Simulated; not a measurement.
How long does CCSD(T) take for Ca2S?

Ca2S has 3 atoms, and is taken here with a charge of +1 and with spin multiplicity 2. A run at the CCSD(T)/def2-TZVPP level (114 basis functions) finished in 6.5 s, on 4 threads of an Intel Xeon at 2.6 GHz, building on an earlier run. Every run below took under ten seconds.

Neighbour distances: Ca–S 2.45 Å. Single points, run with an electronic-structure code. Settings: unrestricted; no search from other starts. Each one ran with 4 threads of an Intel Xeon at 2.6 GHz.

Method        Basis                       Energy (hartree)  Correlation energy (hartree)  Wall time  Notes
PBE-D4        def2-TZVP (109 functions)   −1752.64604       –                             1.2 s      started from an earlier run
r²SCAN-D4     def2-TZVP (109 functions)   −1753.15262       –                             2.7 s      started from an earlier run
HF            STO-3G (35 functions)       −1733.03524       –                             0.35 s
BHLYP-D4      def2-TZVP (109 functions)   −1753.27646       –                             2.0 s      started from an earlier run
CAM-B3LYP-D4  def2-TZVP (109 functions)   −1753.31210       –                             2.8 s      started from an earlier run
ωB97M-V       def2-TZVP (109 functions)   −1753.15779       –                             6.5 s      started from an earlier run
MP2           def2-TZVP (109 functions)   −1751.51126       −0.54668                      1.1 s      15 frozen orbitals; started from an earlier run
RPA@PBE       def2-TZVP (109 functions)   −1751.81952       −0.90699                      1.7 s      15 frozen orbitals; started from an earlier run
CCSD(T)       def2-TZVPP (114 functions)  −1751.57908       −0.61447                      6.5 s      15 frozen orbitals; started from an earlier run

No ratio to PBE-D4/def2-TZVP is drawn for the higher levels, because of different settings or a start from an earlier run. ⟨S²⟩ of the unrestricted determinant reaches 1.76, against 0.75 for a pure spin state. The T1 diagnostic reaches 0.068, so coupled cluster is less dependable here than usual.

The CCSD(T)/def2-TZVPP run was launched with:
    dft run in.yaml --threads 4 --pin off --events-out ev --progress --plain --max-ram 3916MiB

Times are wall-clock times, each measured once on a shared host, where other jobs can slow it. The times of the program are those of a development build of December 2026. Results belong to these settings; their convergence is not shown here.
